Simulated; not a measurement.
What HF and r²SCAN cost for AlSi2H5

AlSi2H5 (SMILES [AlH+][SiH-][SiH3]) has 8 atoms, and is taken here as neutral and with spin multiplicity 1. A run at the r²SCAN-D4/def2-SVP level (79 basis functions) needed 3.9 s, on 1 thread of an Intel Xeon at 2.5 GHz (Skylake/Cascade Lake).

Neighbour distances: Si–Si 2.35 Å, Al–Si 2.35 Å, Si–H 1.47 to 1.56 Å, Al–H 1.65 Å. Single points, computed with an electronic-structure code. Hardware for each run: 1 thread of an Intel Xeon at 2.5 GHz (Skylake/Cascade Lake).

Method     Basis                    Energy (hartree)  Wall time  Notes
r²SCAN-D4  def2-SVP (79 functions)  −824.00065        3.9 s      no search from other starts
HF         STO-3G (32 functions)    −813.01786        0.45 s

No ratio is drawn from the two times, since the runs differ in settings.

The r²SCAN-D4/def2-SVP run was launched with:
    dft run input.yaml --threads 1 --pin off --max-ram 2610MiB --events-out events.jsonl --progress --plain --runs-dir runs

Times are wall-clock times, each measured once on a shared host, where other jobs can slow it. The program was a development build of December 2026, and later builds may differ in speed. Unless noted, its times include a search for a lower state from other starts. Results belong to these settings; their convergence is not shown here.
